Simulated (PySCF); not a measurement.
# C6H9BrO2 at 2 levels of theory: results, times and hardware

C6H9BrO2 (SMILES CC(=CCC(=O)O)CBr) has 18 atoms, and is taken here as neutral and with spin multiplicity 1. A run at the PBE0/def2-SVP level (189 basis functions) took 13 s in PySCF, on 1 thread of an Arm Neoverse V2. Every run below took under a minute.

Neighbour distances include: C–Br 1.98 Å, C–O 1.20 to 1.33 Å, C–C 1.33 to 1.51 Å, O–H 0.97 Å. NMR calculation with field gradients and fields on a grid, computed with PySCF 2.14.0 (with in-house routines). Settings: 6-31G* (162 functions); density fitting. ωB97X-D took 39 s on 1 thread of an Arm Neoverse V2. Result: mean C shielding 110.4 ppm, mean H shielding 28.96 ppm, HOMO–LUMO gap 9.84 eV.

The geometry is the same as above. Single point, computed with PySCF 2.14.0 (with in-house routines). Settings: def2-SVP (189 functions); density fitting. PBE0 took 13 s on 1 thread of an Arm Neoverse V2. Result: energy −2957.33766 hartree, HOMO–LUMO gap 6.26 eV, dipole 2.67 D.

Times are wall-clock times, each measured once on a shared host, where other jobs can slow it. Results belong to these settings; their convergence is not shown here.
